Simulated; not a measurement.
# The cost of calculations on SiH5TeF

SiH5TeF (SMILES F[SiH3].[TeH2]) has 8 atoms, and is taken here as neutral and with spin multiplicity 1. A run at the CCSD(T)/def2-TZVPPD level (232 basis functions) took 3.3 min, on 4 threads of an Arm Neoverse N1. Every run below took under five minutes.

Neighbour distances: Si–F 1.61 Å, Te–H 1.65 to 1.66 Å, Si–H 1.48 Å. No bond of normal length joins SiH3F and H2Te, which come within 3.18 Å. Single points, run with an electronic-structure code. Settings: core potential. Hardware for each run: 4 threads of an Arm Neoverse N1.

| Method | Basis | Energy (hartree) | Correlation energy (hartree) | Wall time | Notes |
| --- | --- | --- | --- | --- | --- |
| PBE-D4 | def2-TZVPPD (232 functions) | −660.19316 | – | 2.7 s |  |
| revPBE-D4 | def2-TZVPPD (232 functions) | −660.41546 | – | 2.9 s |  |
| B97M-V | def2-TZVPPD (232 functions) | −660.33674 | – | 12 s |  |
| r²SCAN-D4 | def2-TZVPPD (232 functions) | −660.49008 | – | 6.0 s |  |
| B3LYP-D4 | def2-TZVPPD (232 functions) | −660.58629 | – | 4.4 s |  |
| HSE06-D4 | def2-TZVPPD (232 functions) | −660.23156 | – | 4.2 s |  |
| ωB97M-V | def2-TZVPPD (232 functions) | −660.36421 | – | 14 s |  |
| B2PLYP | def2-TZVPPD (232 functions) | −660.10438 | – | 9.0 s | 10 frozen orbitals |
| MP2 | def2-QZVPPD (398 functions) | −659.46159 | −1.06014 | 20 s | 10 frozen orbitals |
| CCSD(T) | def2-TZVPPD (232 functions) | −659.28644 | −0.90079 | 3.3 min | 10 frozen orbitals |

On like hardware and at like settings, ωB97M-V/def2-TZVPPD took about 5.0 times as long as PBE-D4/def2-TZVPPD, B2PLYP/def2-TZVPPD about 3.3 times and CCSD(T)/def2-TZVPPD about 73 times. No ratio to PBE-D4/def2-TZVPPD is drawn for MP2/def2-QZVPPD, since the runs differ in settings.

The CCSD(T)/def2-TZVPPD run was launched with `dft run in.yaml --threads 4 --pin off --events-out ev --progress --plain --max-ram 9574MiB`.

Times are wall-clock times, each measured once on a shared host, where other jobs can slow it. The times of the program are those of a development build of December 2026. Unless noted, its times include a search for a lower state from other starts. The results hold for the settings shown, and need not be converged.
